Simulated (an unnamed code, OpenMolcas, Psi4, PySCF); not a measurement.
# Timings for ZrO2: PBE, CCSDT(Q) and more

ZrO2 has 3 atoms, and is taken here as neutral and with spin multiplicity 3, which need not be its ground state. A run at the CCSDT(Q)/def2-SVP level (59 basis functions) finished in 16 s in the unnamed code, on one NVIDIA H100 GPU and 2 threads of an AMD EPYC 7R13 (Zen 3).

Neighbour distances: Zr–O 1.81 Å. Single points, run with the unnamed code. Settings: def2-SVP (59 functions); unrestricted; core potential.

| Method | Energy (hartree) | Correlation energy (hartree) | Wall time | Hardware | Notes |
| --- | --- | --- | --- | --- | --- |
| PBE | −197.23186 | – | 9.0 s | 1 thread, AMD EPYC 7R13 (Zen 3) |  |
| r²SCAN | −197.30764 | – | 8.5 s | 1 thread, AMD EPYC 7R13 (Zen 3) |  |
| HF | −196.09274 | – | 2.5 s | 1 thread, AMD EPYC 7R13 (Zen 3) |  |
| B3LYP | −197.36601 | – | 2.6 s | 1 thread, AMD EPYC 7R13 (Zen 3) |  |
| PBE0 | −197.17441 | – | 3.4 s | 1 thread, AMD EPYC 7R13 (Zen 3) |  |
| ωB97M-V | −197.20801 | – | 15 s | 1 thread, AMD EPYC 7R13 (Zen 3) |  |
| B2PLYP | −197.06634 | – | 7.0 s | 1 thread, AMD EPYC 7R13 (Zen 3) | 6 frozen orbitals |
| RPA@PBE | −196.74752 | −0.73186 | 12 s | 1 thread, AMD EPYC 7R13 (Zen 3) | 6 frozen orbitals |
| CCSD(T) | −196.56770 | −0.47496 | 18 s | 1 thread, AMD EPYC 7R13 (Zen 3) | 6 frozen orbitals |
| CCSDT(Q) | −196.57406 | −0.48131 | 16 s | 1 × NVIDIA H100 + 2 threads, AMD EPYC 7R13 (Zen 3) | 6 frozen orbitals |

No ratio to PBE is drawn for the higher levels, because of different hardware or searches for a lower state. ⟨S²⟩ of the unrestricted determinant reaches 2.27, against 2.00 for a pure spin state. CCSDT(Q) lies 6.36 millihartree below CCSD(T). The T1 diagnostic reaches 0.064, so coupled cluster is less dependable here than usual.

Another geometry was used too. Neighbour distances: Zr–O 1.76 Å. Single points, computed with Psi4 1.11. Settings: def2-TZVP (102 functions); unrestricted; core potential.

| Method | Energy (hartree) | Correlation energy (hartree) | Dipole (D) | Notes |
| --- | --- | --- | --- | --- |
| revPBE | −197.55199 | – | 3.17 | also forces |
| r²SCAN | −197.49880 | – | 3.58 |  |
| HF | −196.28842 | – | 3.32 | also forces |
| PBE0 | −197.36355 | – | 3.52 | also forces |
| DSD-PBEP86 | −197.17670 | – | – | 2 frozen orbitals; density fitting for correlation |
| MP2 | −197.02462 | −0.73621 | – | 2 frozen orbitals |
| MP3 | −196.99701 | −0.70860 | – | 2 frozen orbitals |

No ratio to revPBE is drawn for the higher levels, because of different hardware or settings or possibly different loads on the hosts. ⟨S²⟩ of the unrestricted determinant reaches 2.16, against 2.00 for a pure spin state.

The geometry is the same as just above. Single points, run with PySCF 2.14.0. Settings: def2-TZVP (102 functions); unrestricted; core potential. Each run used 1 thread of an Arm Neoverse V2.

| Method | Energy (hartree) | Dipole (D) | Notes |
| --- | --- | --- | --- |
| PBE | −197.41820 | 3.21 |  |
| r²SCAN | −197.49876 | 3.58 |  |
| PBE0 | −197.36355 | 3.52 |  |
| B2PLYP | −197.35157 | – | 2 frozen orbitals |

The geometry is the same as just above. Single points, run with OpenMolcas 26.06. Settings: def2-TZVP (102 functions); unrestricted; core potential. Each one ran with 1 thread of an Arm Neoverse V2.

| Method | Energy (hartree) | Dipole (D) |
| --- | --- | --- |
| PBE | −197.41821 | 3.21 |
| r²SCAN | −197.49871 | 3.58 |
| HF | −196.28851 | 3.08 |
| PBE0 | −197.36355 | 3.52 |

⟨S²⟩ of the unrestricted determinant reaches 2.21, against 2.00 for a pure spin state.

The CCSDT(Q)/def2-SVP run was launched with `dft run in.yaml --threads 2 --pin off --events-out ev --progress --plain --max-ram 23808MiB --backend cuda --devices 0, --max-vram 18GiB`.

Each time is the wall time of a single run on a shared host, where other jobs can slow it. Other jobs may have used the GPU too. The times of the unnamed code are those of a development build of December 2026. Unless noted, its times include a search for a lower state from other starts. Results belong to these settings; their convergence is not shown here.
